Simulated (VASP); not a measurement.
# What PBEsol and HSE06 cost for TiWTe2S2

The system is an interface cell of composition TiWTe2S2. A run at the HSE06 level (6 atoms, 6×6×1 k mesh) finished in 56 min in VASP, with 4 MPI ranks on an Intel Xeon Platinum 8375C (Ice Lake).

Cell: 6 atoms, edges of 3.402, 3.402 and 24.700 Å, angles of 90°, 90° and 120°. Single points with forces and stress, run with VASP 6.6.1. Settings: plane waves to 400 eV with PAW (S, Te, Ti_sv, W_sv); no spin polarisation.
- PBEsol-D4 (12×12×1 mesh): 7.3 min with 1 MPI rank on an Intel Xeon (Emerald Rapids); no gap, largest force 0.035 eV/Å
- HSE06 (6×6×1 mesh): 56 min with 4 MPI ranks on an Intel Xeon Platinum 8375C (Ice Lake); gap 0.03 eV, largest force 0.415 eV/Å

No cost ratio is given, since the runs differ in hardware and settings. The time of HSE06 includes a first step with PBE, which took 54 s.

Each step of the HSE06 run was launched with `mpirun -np 4 vasp_std > vasp.out`.

Times are wall-clock times, each measured once on a shared host, where other jobs can slow it. Gaps lie between the cell's highest filled and lowest empty level on the k mesh. Results belong to these settings; their convergence is not shown here.
